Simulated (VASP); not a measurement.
# The cost of calculations on BeSi2

The system is a crystal of composition BeSi2. A run at the PBE0 level (9 atoms, 3×3×2 k mesh) took 4.5 min in VASP, with 1 MPI rank on an Intel Xeon Platinum 8481C (Sapphire Rapids). Every run below took under five minutes.

Cell: 9 atoms, space group P6_422, edges of 4.379, 4.379 and 6.735 Å, angles of 90°, 90° and 120°, 12.43 Å³ per atom. Single point with forces and stress, run with VASP 6.6.1. Settings: plane waves to 600 eV with PAW (Be, Si); an 8×8×5 k mesh; no spin polarisation. PBE took 97 s with 1 MPI rank on an Intel Xeon Platinum 8481C (Sapphire Rapids). Result: no gap, pressure 0.0 GPa.

Another cell: 9 atoms, space group P6_422, edges of 4.284, 4.284 and 6.158 Å, angles of 90°, 90° and 120°, 10.87 Å³ per atom. Single point with forces, stress and fields on a grid, run with VASP 6.6.1. Settings: plane waves to 520 eV with PAW (Be, Si); a 3×3×2 k mesh; no spin polarisation. PBE0 (PRECFOCK = Fast) took 4.5 min with 1 MPI rank on an Intel Xeon Platinum 8481C (Sapphire Rapids). Result: no gap, pressure 18.1 GPa, largest force 0.270 eV/Å.

The time of PBE0 includes a first step with PBE, which took 13 s.

Each step of the PBE0 run was launched with `mpirun -np 1 vasp_std > vasp.out`.

Times are wall-clock times, each measured once on a host shared with other jobs, which makes it rough. The 3×3×2 mesh is coarse, and a denser one would cost more. The results hold for the settings shown, and need not be converged.
